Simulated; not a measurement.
# Timings for C2H6AlNO: PBE, CCSD(T) and more

C2H6AlNO has 11 atoms, and is taken here as neutral and with spin multiplicity 1. A run at the CCSD(T)/def2-TZVPP level (250 basis functions) needed 2.1 min, on 4 threads of an Arm Neoverse V1. Every run below took under five minutes.

Neighbour distances include: Al–O 1.72 Å, Al–N 1.76 Å, Al–C 1.94 to 2.27 Å, C–O 1.45 Å. Single points, run with an electronic-structure code. Hardware for each run: 4 threads of an Arm Neoverse V1.

| Method | Basis | Energy (hartree) | Correlation energy (hartree) | HOMO–LUMO gap (eV) | Dipole (D) | Wall time | Notes |
| --- | --- | --- | --- | --- | --- | --- | --- |
| PBE-D4 | def2-TZVPP (250 functions) | −452.00313 | – | 5.03 | 2.31 | 2.4 s | also forces |
| r²SCAN-D4 | def2-TZVPP (250 functions) | −452.24809 | – | 5.81 | 2.38 | 4.6 s | also forces |
| PBE0-D4 | def2-TZVPP (250 functions) | −452.03836 | – | 7.30 | – | 2.7 s |  |
| ωB97M-V | def2-TZVPP (250 functions) | −452.29081 | – | 11.11 | 2.43 | 11 s | also forces |
| ωB97X-V | def2-TZVPP (250 functions) | −452.28221 | – | 11.58 | – | 7.5 s |  |
| B2PLYP | def2-TZVPP (250 functions) | −452.10847 | – | – | – | 5.0 s | 9 frozen orbitals |
| MP2 | def2-QZVPP (478 functions) | −451.55830 | −0.92705 | – | – | 20 s | 9 frozen orbitals |
| CCSD(T) | def2-TZVPP (250 functions) | −451.54442 | −0.93053 | – | – | 2.1 min | 9 frozen orbitals |

On like hardware and at like settings, r²SCAN-D4/def2-TZVPP took about 1.9 times as long as PBE-D4/def2-TZVPP, and ωB97M-V/def2-TZVPP about 4.4 times. No ratio to PBE-D4/def2-TZVPP is drawn for the other higher levels, since the runs differ in settings.

The CCSD(T)/def2-TZVPP run was launched with `dft run in.yaml --threads 4 --pin off --events-out ev --progress --plain --max-ram 10444MiB`.

Times are wall-clock times, each measured once on a host shared with other jobs, which makes it rough. The times of the program are those of a development build of December 2026. Unless noted, its times include a search for a lower state from other starts. Results belong to these settings; their convergence is not shown here.
